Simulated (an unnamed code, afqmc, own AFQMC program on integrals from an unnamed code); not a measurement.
# AlGe: results and run times by method

AlGe has 2 atoms, and is taken here with a charge of +1 and with spin multiplicity 1.

No bond of normal length joins Ge and Al, which come within 3.13 Å. The geometry need not be a minimum. Single points, run with the unnamed code.

| Method | Basis | Energy (hartree) | Correlation energy (hartree) | HOMO–LUMO gap (eV) | Wall time | Hardware | Notes |
| --- | --- | --- | --- | --- | --- | --- | --- |
| PBE | cc-pVDZ (45 functions) | −2318.61046 | – | – | 13 s | 1 thread, Arm Neoverse V1 | unrestricted |
| r²SCAN | cc-pVDZ (45 functions) | −2319.00897 | – | – | 45 s | 1 thread, Arm Neoverse V1 | unrestricted; also forces |
| HF | cc-pVTZ (77 functions) | −2317.02093 | – | 6.37 | 7.5 s | 1 thread, Intel Xeon at 2.5 GHz |  |
| B3LYP | cc-pVDZ (45 functions) | −2319.13086 | – | – | 13 s | 1 thread, Arm Neoverse V1 | unrestricted |
| PBE0 | cc-pVDZ (45 functions) | −2318.66726 | – | – | 1.1 s | 1 thread, Arm Neoverse V1 |  |
| ωB97M-V | cc-pVDZ (45 functions) | −2318.94185 | – | – | 27 s | 1 thread, Arm Neoverse V1 | unrestricted; also forces |
| PBE-QIDH | cc-pVDZ (45 functions) | −2318.19591 | – | – | 10 s | 1 thread, Arm Neoverse V1 | 19 frozen orbitals; unrestricted |
| MP2 | cc-pVDZ (45 functions) | −2317.04252 | −0.09739 | – | 1.4 s | 1 thread, Arm Neoverse V1 | 14 frozen orbitals |
| RPA@PBE | cc-pVDZ (45 functions) | −2317.13418 | −0.18918 | – | 18 s | 1 thread, Arm Neoverse V1 | 19 frozen orbitals; unrestricted |
| CCSD(T) | cc-pVDZ (45 functions) | −2317.06559 | −0.12045 | – | 2.5 s | 1 thread, Arm Neoverse V1 | 19 frozen orbitals; also forces |
| CCSD(T) | def2-QZVPP (159 functions) | −2317.16644 | −0.14156 | – | 41 s | 1 thread, Arm Neoverse V1 | 19 frozen orbitals |
| BCCD(T) | cc-pVDZ (45 functions) | −2317.06559 | −0.12046 | – | 1.9 s | 1 thread, Arm Neoverse V1 | 19 frozen orbitals |
| CCSDT(Q) | cc-pVDZ (45 functions) | −2317.06691 | −0.12178 | – | 2.8 s | 1 thread, Arm Neoverse V1 | 19 frozen orbitals |
| CCSDTQ | cc-pVDZ (45 functions) | −2317.06707 | −0.12194 | – | 12 s | 1 thread, Arm Neoverse V1 | 19 frozen orbitals |
| full CI | cc-pVDZ (45 functions) | −2317.06710 | – | – | 14 s | 1 thread, Arm Neoverse V1 | 19 frozen orbitals |
| full CI | cc-pVDZ (45 functions) | −2317.06710 | – | – | 33 s | 1 × NVIDIA H100 + 1 thread, AMD EPYC 7R13 (Zen 3) | 19 frozen orbitals |

On like hardware and at like settings, BCCD(T)/cc-pVDZ took about 1.7 times as long as PBE0/cc-pVDZ, CCSDTQ/cc-pVDZ about 11 times and full CI/cc-pVDZ (CPU) about 12 times. No ratio to PBE0/cc-pVDZ is drawn for some of the others, since the runs differ in hardware or settings. ⟨S²⟩ of the unrestricted determinant reaches 1.04, against 0.00 for a pure spin state. CCSDTQ/cc-pVDZ lies 1.48 millihartree below CCSD(T)/cc-pVDZ. A busy host probably lengthened the run of HF/cc-pVTZ.

The geometry is the same as above. Single points, computed with afqmc (an in-house AFQMC program). Settings: 6 correlated electrons; integrals made beforehand.

| Method | Basis | Energy (hartree) | Hardware | Notes |
| --- | --- | --- | --- | --- |
| AFQMC/HF | cc-pVDZ (45 functions) | −2317.06969 | 1 × NVIDIA H100 + 2 threads, AMD EPYC 7R13 (Zen 3) | phaseless, with the HF trial state; statistical error 0.71 millihartree |
| AFQMC/HF | cc-pVTZ (77 functions) | −2317.15761 | 1 thread, Arm Neoverse V1 | phaseless, with the HF trial state; statistical error 1.63 millihartree |

Another geometry was used too. No bond of normal length joins Ge and Al, which come within 8.42 Å. The geometry need not be a minimum. Single points, computed with the unnamed code. Settings: cc-pVDZ (45 functions). Each run used 1 thread of an Arm Neoverse V1.

| Method | Energy (hartree) | Wall time | Notes |
| --- | --- | --- | --- |
| PBE | −2318.58289 | 28 s | unrestricted |
| MRCISD+Q(2,2) | −2317.02260 | 6.0 s | frozen core |

No ratio is drawn from the two times, since the runs differ in settings. ⟨S²⟩ of the unrestricted determinant reaches 1.00, against 0.00 for a pure spin state.

The AFQMC/HF/cc-pVTZ run was launched with `afqmc ham --method phaseless --trial hf --walkers 120 --populations 1 --least-time 40 --time-step 0.005 --steps-per-block 20 --equilibration-blocks 112 --max-blocks 600 --target-error 0.00087 --factor-cut 1e-05 --seed 435 --taylor-order 6`.

Each time is the wall time of a single run on a host shared with other jobs, which makes it rough. Other jobs may have used the GPU too. The unnamed code was a development build of December 2026, and later builds may differ in speed. Unless noted, its times include a search for a lower state from other starts. The results hold for the settings shown, and need not be converged.
